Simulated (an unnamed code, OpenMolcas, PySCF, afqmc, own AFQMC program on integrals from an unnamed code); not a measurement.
# What PBE and full CI cost for SiH2

SiH2 has 3 atoms, and is taken here as neutral and with spin multiplicity 3, which need not be its ground state. A run at the full CI/cc-pV(T+d)Z level (67 basis functions) needed 21 s in the unnamed code, on one NVIDIA H100 GPU and 5 threads of an AMD EPYC 7R13 (Zen 3).

Neighbour distances: Si–H 1.48 Å. Single points, run with the unnamed code.

| Method | Basis | Energy (hartree) | Correlation energy (hartree) | Wall time | Hardware | Notes |
| --- | --- | --- | --- | --- | --- | --- |
| BLYP | cc-pV(Q+d)Z (124 functions) | −290.58854 | – | 1.8 s | 1 × NVIDIA H100 + 5 threads, AMD EPYC 7R13 (Zen 3) | unrestricted |
| PBE | cc-pV(Q+d)Z (124 functions) | −290.43973 | – | 1.3 s | 1 × NVIDIA H100 + 5 threads, AMD EPYC 7R13 (Zen 3) | unrestricted |
| r²SCAN | cc-pV(Q+d)Z (124 functions) | −290.56955 | – | 1.4 s | 1 × NVIDIA H100 + 5 threads, AMD EPYC 7R13 (Zen 3) | unrestricted |
| HF | cc-pV(Q+d)Z (124 functions) | −290.02832 | – | 0.60 s | 1 thread, AMD EPYC 7R13 (Zen 3) | unrestricted |
| B3LYP | cc-pV(Q+d)Z (124 functions) | −290.61667 | – | 1.3 s | 1 × NVIDIA H100 + 5 threads, AMD EPYC 7R13 (Zen 3) | unrestricted |
| PBE0 | cc-pV(Q+d)Z (124 functions) | −290.47034 | – | 1.8 s | 1 × NVIDIA H100 + 5 threads, AMD EPYC 7R13 (Zen 3) | unrestricted |
| ωB97M-V | cc-pV(Q+d)Z (124 functions) | −290.55838 | – | 2.0 s | 1 × NVIDIA H100 + 5 threads, AMD EPYC 7R13 (Zen 3) | unrestricted |
| B2PLYP | cc-pV(Q+d)Z (124 functions) | −290.47016 | – | 1.4 s | 1 × NVIDIA H100 + 5 threads, AMD EPYC 7R13 (Zen 3) | 5 frozen orbitals; unrestricted |
| RPA@PBE | cc-pV(Q+d)Z (124 functions) | −290.24608 | −0.23186 | 1.7 s | 1 × NVIDIA H100 + 5 threads, AMD EPYC 7R13 (Zen 3) | 5 frozen orbitals; unrestricted |
| CCSD(T) | cc-pV(Q+d)Z (124 functions) | −290.14863 | −0.12031 | 1.8 s | 1 × NVIDIA H100 + 5 threads, AMD EPYC 7R13 (Zen 3) | 5 frozen orbitals; unrestricted |
| CCSDT(Q) | cc-pV(Q+d)Z (124 functions) | −290.14953 | −0.12121 | 4.7 s | 1 × NVIDIA H100 + 5 threads, AMD EPYC 7R13 (Zen 3) | 5 frozen orbitals; unrestricted |
| CCSDTQ | cc-pV(D+d)Z (33 functions) | −290.11203 | −0.09721 | 3.7 s | 1 × NVIDIA H100 + 5 threads, AMD EPYC 7R13 (Zen 3) | 5 frozen orbitals; unrestricted |
| full CI | cc-pV(T+d)Z (67 functions) | −290.14100 | – | 21 s | 1 × NVIDIA H100 + 5 threads, AMD EPYC 7R13 (Zen 3) | 5 frozen orbitals; restricted open-shell |

No ratio to PBE/cc-pV(Q+d)Z is drawn for the higher levels, because of different settings or searches for a lower state. CCSDT(Q)/cc-pV(Q+d)Z lies 0.90 millihartree below CCSD(T)/cc-pV(Q+d)Z.

Another geometry was used too. Neighbour distances: Si–H 1.49 Å. Single point, run with afqmc (an in-house AFQMC program). Settings: cc-pVDZ (28 functions); unrestricted; 6 correlated electrons; integrals made beforehand. AFQMC/HF (phaseless, with the HF trial state; statistical error 0.53 millihartree) result: energy −290.10838 hartree.

Another geometry was used too. Neighbour distances: Si–H 1.53 Å. Single points, computed with PySCF 2.14.0. Settings: SBKJC (12 functions); unrestricted; core potential. Each one ran with 1 thread of an Arm Neoverse V2.

| Method | Energy (hartree) | Correlation energy (hartree) | Dipole (D) |
| --- | --- | --- | --- |
| PBE | −4.92046 | – | 0.22 |
| r²SCAN | −4.92617 | – | 0.38 |
| PBE0 | −4.92154 | – | 0.34 |
| B2PLYP | −4.87161 | – | – |
| MP2 | −4.81249 | −0.03229 | – |
| CISD | −4.82744 | −0.04724 | – |
| CCSD(T) | −4.82870 | −0.04850 | – |
| CCSDT | −4.82894 | −0.04874 | – |

No ratio to PBE is drawn for the higher levels, because of a very short run.

The geometry is the same as just above. Single points, computed with OpenMolcas 26.06. Settings: 6-31G* (22 functions). Each run used 1 thread of an Arm Neoverse V1.

| Method | Energy (hartree) | Dipole (D) | Notes |
| --- | --- | --- | --- |
| PBE | −290.38985 | 0.48 | unrestricted |
| r²SCAN | −290.51922 | 0.66 | unrestricted |
| HF | −289.97461 | 1.12 | unrestricted |
| B3LYP | −290.56496 | 0.62 | unrestricted |
| CCSD(T) | −290.05128 | – | 5 frozen orbitals; restricted open-shell |

The full CI/cc-pV(T+d)Z run was launched with `dft run in.yaml --threads 5 --pin off --events-out ev --progress --plain --max-ram 130560MiB --backend cuda --devices 0, --max-vram 75GiB`.

Times are wall-clock times, each measured once on a host shared with other jobs, which makes it rough. Other jobs may have used the GPU too. The times of the unnamed code are those of a development build of December 2026. Unless noted, its times include a search for a lower state from other starts. The results hold for the settings shown, and need not be converged.
